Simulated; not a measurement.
# The cost of calculations on C2H8BNSi2

C2H8BNSi2 (SMILES [SiH3][N+]1=C=C[BH2-][SiH2]1) has 14 atoms, and is taken here as neutral and with spin multiplicity 1. A run at the r²SCAN-D4/def2-SVP level (132 basis functions) took 6.3 s, on 2 threads of an AMD EPYC (Zen 3).

Neighbour distances include: Si–N 1.73 to 1.82 Å, B–Si 1.99 Å, C–N 1.31 Å, C–C 1.24 Å. Single points, computed with an electronic-structure code. Each one ran with 2 threads of an AMD EPYC (Zen 3).
- r²SCAN-D4 (def2-SVP, 132 functions; no search from other starts): 6.3 s; energy −739.07349 hartree, HOMO–LUMO gap 3.44 eV
- HF (STO-3G, 46 functions): 0.91 s; energy −728.70074 hartree

No ratio is drawn from the two times, since the runs differ in settings.

The r²SCAN-D4/def2-SVP run was launched with `dft run input.yaml --threads 2 --pin off --max-ram 5220MiB --events-out events.jsonl --progress --plain --runs-dir runs`.

Times are wall-clock times, each measured once on a host shared with other jobs, which makes it rough. The times of the program are those of a development build of December 2026. Unless noted, its times include a search for a lower state from other starts. The results hold for the settings shown, and need not be converged.
